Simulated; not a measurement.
# C2H3AlBNa: results and run times by method

C2H3AlBNa has 8 atoms, and is taken here as neutral and with spin multiplicity 1. A run at the CCSD(T)/def2-SVP level (90 basis functions) took 8.7 s, on 1 thread of an Arm Neoverse V1. Every run below took under a minute.

Neighbour distances include: Na–Al 2.93 Å, Al–C 1.97 to 2.11 Å, Al–B 2.52 Å, Na–B 2.49 Å. Single points, run with an electronic-structure code. Each one ran with 1 thread of an Arm Neoverse V1.

| Method | Basis | Energy (hartree) | Correlation energy (hartree) | HOMO–LUMO gap (eV) | Dipole (D) | Wall time | Notes |
| --- | --- | --- | --- | --- | --- | --- | --- |
| PBE0 | def2-TZVPD (216 functions) | −507.24886 | – | 3.61 | 6.97 | 15 s | also forces |
| MP2 | def2-TZVPP (209 functions) | −506.60257 | −0.67584 | – | – | 9.6 s | 9 frozen orbitals |
| CCSD(T) | def2-SVP (90 functions) | −506.15045 | −0.48025 | – | – | 8.7 s | 9 frozen orbitals |

No ratio to PBE0/def2-TZVPD is drawn for MP2/def2-TZVPP or CCSD(T)/def2-SVP, since the runs differ in settings.

The CCSD(T)/def2-SVP run was launched with `dft run input.yaml --threads 1 --pin off --max-ram 2610MiB --events-out events.jsonl --progress --plain --runs-dir runs`.

Times are wall-clock times, each measured once on a shared host, where other jobs can slow it. The times of the program are those of a development build of December 2026. Unless noted, its times include a search for a lower state from other starts. The results hold for the settings shown, and need not be converged.
